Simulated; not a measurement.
# How long does HSE06 take for NbW31S63?

The system is a supercell of composition NbW31S63 with a charge of −1 per cell. A run at the HSE06 level (95 atoms, 1×1×1 shifted k mesh) needed 35 s, on one NVIDIA H100 GPU and 4 threads of an AMD EPYC 7R13 (Zen 3), building on an earlier run. Every run below took under a minute.

Cell: 95 atoms, edges of 12.508, 12.508 and 12.165 Å, angles of 90°, 90° and 120°, 17.35 Å³ per atom. Single points with forces, run with an electronic-structure code. Settings: no spin polarisation. Each run used one NVIDIA H100 GPU and 4 threads of an AMD EPYC 7R13 (Zen 3).

| Method | Basis | k mesh | Gap (eV) | Largest force (eV/Å) | Wall time | Notes |
| --- | --- | --- | --- | --- | --- | --- |
| PBE | PAW (an earlier set), 420 eV | 2×2×2 shifted | 1.12 | 0.051 | 21 s | started from an earlier run; also populations and analysis of states |
| r²SCAN | PAW (an earlier set), 500 eV | 1×1×1 shifted | 1.46 | 0.293 | 8.6 s |  |
| HSE06 | PAW (an earlier set), 420 eV | 1×1×1 shifted | 1.91 | 0.517 | 35 s | started from an earlier run; also populations and analysis of states |

No ratio to PBE is drawn for r²SCAN or HSE06, since the runs differ in settings.

Each time is the wall time of a single run on a host shared with other jobs, which makes it rough. Other jobs may have used the GPU too. The times of the program are those of a development build of December 2026. Gaps lie between the cell's highest filled and lowest empty level on the k mesh. Results belong to these settings; their convergence is not shown here.
